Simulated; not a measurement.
# C2H5ClSSi at 2 levels of theory: results, times and hardware

C2H5ClSSi (SMILES [SiH3]C(Cl)=CS) has 10 atoms, and is taken here as neutral and with spin multiplicity 1. A geometry optimisation at the PBE0-D4/def2-SVP level (107 basis functions) finished in 22 s, on 2 threads of an Arm Neoverse V2.

Neighbour distances at the start include: C–Cl 1.74 Å, C–S 1.66 Å, Si–C 1.85 Å, C–C 1.37 Å. Geometry optimisations, computed with an electronic-structure code.
- HF (6-31G*, 97 functions; no search from other starts): 23 s on 1 thread of an Arm Neoverse V1; energy −1224.52414 hartree, dipole 1.13 D
- PBE0-D4 (def2-SVP, 107 functions): 22 s on 2 threads of an Arm Neoverse V2; energy −1226.15963 hartree, dipole 0.54 D

No cost ratio is given, since the runs differ in hardware and settings.

The PBE0-D4/def2-SVP run was launched with `dft run input.yaml --threads 2 --pin off --max-ram 3072MiB --backend cpu --events-out ev --progress --plain --runs-dir out`.

Times are wall-clock times, each measured once on a host shared with other jobs, which makes it rough. The program was a development build of December 2026, and later builds may differ in speed. Unless noted, its times include a search for a lower state from other starts. Results belong to these settings; their convergence is not shown here.
